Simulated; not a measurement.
# How long does CCSD(T) take for GeI2?

GeI2 has 3 atoms, and is taken here with a charge of −1 and with spin multiplicity 4, which need not be its ground state. A run at the CCSD(T)/def2-SVPD level (108 basis functions) needed 17 s, on 4 threads of an Arm Neoverse V1, building on an earlier run. Every run below took under a minute.

Neighbour distances: Ge–I 2.72 Å. Single points, run with an electronic-structure code. Settings: unrestricted; no search from other starts; core potential; started from an earlier run. Each run used 4 threads of an Arm Neoverse V1.

| Method | Basis | Energy (hartree) | Correlation energy (hartree) | Wall time | Notes |
| --- | --- | --- | --- | --- | --- |
| BLYP-D4 | def2-TZVPD (172 functions) | −2672.45219 | – | 4.1 s |  |
| PBE-D4 | def2-TZVPD (172 functions) | −2672.16533 | – | 3.2 s |  |
| r²SCAN-D4 | def2-TZVPD (172 functions) | −2672.72605 | – | 7.0 s |  |
| CAM-B3LYP-D4 | def2-TZVPD (172 functions) | −2672.62148 | – | 10 s |  |
| LC-ωPBE | def2-TZVPD (172 functions) | −2672.28202 | – | 4.2 s |  |
| PBE0-D4 | def2-TZVPD (172 functions) | −2672.26789 | – | 6.0 s |  |
| PBE-QIDH | def2-TZVPD (172 functions) | −2671.62571 | – | 8.0 s | 17 frozen orbitals |
| MP2 | def2-TZVPD (172 functions) | −2669.97730 | −1.19876 | 4.2 s | 17 frozen orbitals |
| RPA@PBE | def2-TZVPD (172 functions) | −2670.28382 | −1.55624 | 7.0 s | 17 frozen orbitals |
| CCSD(T) | def2-SVPD (108 functions) | −2668.97081 | −0.47055 | 17 s | 17 frozen orbitals |

No ratio to PBE-D4/def2-TZVPD is drawn for the higher levels, because of different settings or a start from an earlier run. The highest filled level lies above zero in at least one run, where the extra charge is then held only by the finite basis.

The CCSD(T)/def2-SVPD run was launched with `dft run in.yaml --threads 4 --pin off --events-out ev --progress --plain --max-ram 3916MiB`.

Each time is the wall time of a single run on a host shared with other jobs, which makes it rough. The program was a development build of December 2026, and later builds may differ in speed. Results belong to these settings; their convergence is not shown here.
